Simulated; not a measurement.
Timings for SiH2SeS: HF and r²SCAN

SiH2SeS (SMILES S[Si]#[SeH]) has 5 atoms, and is taken here as neutral and with spin multiplicity 1. A run at the r²SCAN-D4/def2-SVP level (78 basis functions) needed 2.1 s, on 2 threads of an Intel Xeon at 2.5 GHz (Skylake/Cascade Lake).

Neighbour distances: Si–Se 2.33 Å, Si–S 2.18 Å, Se–H 1.44 Å, S–H 1.33 Å. Single points, run with an electronic-structure code. Each run used 2 threads of an Intel Xeon at 2.5 GHz (Skylake/Cascade Lake).

Method     Basis                    Energy (hartree)  Wall time  Notes
r²SCAN-D4  def2-SVP (78 functions)  −3089.89753       2.1 s      no search from other starts
HF         STO-3G (38 functions)    −3053.49961       0.45 s

No ratio is drawn from the two times, since the runs differ in settings.

The r²SCAN-D4/def2-SVP run was launched with:
    dft run input.yaml --threads 2 --pin off --max-ram 4350MiB --events-out events.jsonl --progress --plain --runs-dir runs

Each time is the wall time of a single run on a host shared with other jobs, which makes it rough. The program was a development build of December 2026, and later builds may differ in speed. Unless noted, its times include a search for a lower state from other starts. The results hold for the settings shown, and need not be converged.
